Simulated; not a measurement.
# How long does r²SCAN take for SnAsH3Te?

SnAsH3Te (SMILES [AsH2+]1[SnH-][Te]1) has 6 atoms, and is taken here as neutral and with spin multiplicity 1. A run at the r²SCAN-D4/def2-SVP level (99 basis functions) finished in 1.2 s, on 1 thread of an AMD EPYC 9R45 (Zen 5). Every run below took under ten seconds.

Neighbour distances include: Sn–Te 2.81 Å, As–Te 2.52 Å, Sn–As 2.65 Å, Sn–H 1.82 Å. Single points, run with an electronic-structure code. Each run used 1 thread of an AMD EPYC 9R45 (Zen 5).

| Method | Basis | Energy (hartree) | Wall time | Notes |
| --- | --- | --- | --- | --- |
| r²SCAN-D4 | def2-SVP (99 functions) | −2719.91862 | 1.2 s | no search from other starts; core potential |
| HF | STO-3G (75 functions) | −14721.48427 | 0.70 s |  |

No cost ratio is given, since the runs differ in settings.

The r²SCAN-D4/def2-SVP run was launched with `dft run input.yaml --threads 1 --pin off --max-ram 2610MiB --events-out events.jsonl --progress --plain --runs-dir runs`.

Each time is the wall time of a single run on a shared host, where other jobs can slow it. The program was a development build of December 2026, and later builds may differ in speed. Unless noted, its times include a search for a lower state from other starts. Results belong to these settings; their convergence is not shown here.
